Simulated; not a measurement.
# The cost of calculations on AlGeH2OF

AlGeH2OF (SMILES [F][GeH]1[O][AlH]1) has 6 atoms, and is taken here as neutral and with spin multiplicity 1. A run at the CCSD(T)/def2-TZVPP level (180 basis functions) needed 2.2 min, on 2 threads of an Arm Neoverse N1. Every run below took under five minutes.

Neighbour distances include: Al–Ge 2.33 Å, Ge–F 1.75 Å, Ge–O 1.86 Å, Al–O 1.70 Å. Single points, computed with an electronic-structure code. Each run used 2 threads of an Arm Neoverse N1.

| Method | Basis | Energy (hartree) | Correlation energy (hartree) | HOMO–LUMO gap (eV) | Dipole (D) | Wall time | Notes |
| --- | --- | --- | --- | --- | --- | --- | --- |
| BLYP-D4 | def2-TZVPP (180 functions) | −2495.90748 | – | 3.21 | – | 3.6 s |  |
| revPBE-D4 | def2-TZVPP (180 functions) | −2495.58821 | – | 3.25 | – | 3.6 s |  |
| B97M-V | def2-TZVPP (180 functions) | −2495.34700 | – | 3.62 | – | 17 s |  |
| r²SCAN-D4 | def2-TZVPP (180 functions) | −2495.73999 | – | 3.69 | 3.53 | 10 s | also forces |
| BHLYP-D4 | def2-TZVPP (180 functions) | −2495.75984 | – | 6.82 | – | 6.0 s |  |
| HSE06-D4 | def2-TZVPP (180 functions) | −2495.28540 | – | 4.29 | – | 6.5 s |  |
| PBE0-D4 | def2-TZVPP (180 functions) | −2495.29812 | – | 5.05 | – | 5.5 s |  |
| B2PLYP | def2-TZVPP (180 functions) | −2495.26868 | – | – | – | 11 s | 16 frozen orbitals |
| MP2 | def2-QZVPP (333 functions) | −2494.07266 | −1.12363 | – | – | 33 s | 16 frozen orbitals |
| RPA@PBE | def2-TZVPP (180 functions) | −2494.06814 | −1.25305 | – | – | 10 s | 16 frozen orbitals |
| CCSD(T) | def2-TZVPP (180 functions) | −2493.73909 | −0.84798 | – | – | 2.2 min | 16 frozen orbitals |

At the same numerical settings on the same kind of machine, B2PLYP/def2-TZVPP took about 2.9 times as long as BLYP-D4/def2-TZVPP, RPA@PBE/def2-TZVPP about 2.8 times and CCSD(T)/def2-TZVPP about 37 times. No ratio to BLYP-D4/def2-TZVPP is drawn for r²SCAN-D4/def2-TZVPP or MP2/def2-QZVPP, since the runs differ in settings.

The CCSD(T)/def2-TZVPP run was launched with `dft run in.yaml --threads 2 --pin off --events-out ev --progress --plain --max-ram 4352MiB`.

Each time is the wall time of a single run on a host shared with other jobs, which makes it rough. The times of the program are those of a development build of December 2026. Unless noted, its times include a search for a lower state from other starts. Results belong to these settings; their convergence is not shown here.
